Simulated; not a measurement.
What PBE and HSE06 cost for Zr31AsO64

The system is a supercell of composition Zr31AsO64. A run at the HSE06 level (96 atoms, 1×1×1 k mesh) took 6.4 min, on 8 threads of an AMD EPYC 7R43 (Zen 3), building on an earlier run.

Cell: 96 atoms, edges of 10.241, 10.241 and 10.568 Å, angles of 90°, 11.55 Å³ per atom. Single points with forces, computed with an electronic-structure code. Settings: spin-polarised; total moment held. Each one ran with 8 threads of an AMD EPYC 7R43 (Zen 3).

Method  Basis                         k mesh         Gap (eV)  Largest force (eV/Å)  Net moment (μB)  Wall time  Notes
PBE     PAW (an earlier set), 420 eV  2×2×2 shifted  0.52      0.057                 1.00             3.1 min    started from an earlier run; also populations, field gradients and analysis of states
r²SCAN  PAW (an earlier set), 500 eV  1×1×1          1.01      0.526                 1.00             37 s
HSE06   PAW (an earlier set), 420 eV  1×1×1          1.78      0.607                 1.00             6.4 min    started from an earlier run; also populations, field gradients and analysis of states

No ratio to PBE is drawn for r²SCAN or HSE06, since the runs differ in settings.

The HSE06 run was launched with:
    dft run input.yaml --threads 8 --pin off --max-ram 19783MiB --backend cpu --events-out ev --progress --plain --runs-dir out

Times are wall-clock times, each measured once on a host shared with other jobs, which makes it rough. The program was a development build of December 2026, and later builds may differ in speed. With spin, its times can include a search for a lower state. Gaps lie between the cell's highest filled and lowest empty level on the k mesh. Results belong to these settings; their convergence is not shown here.
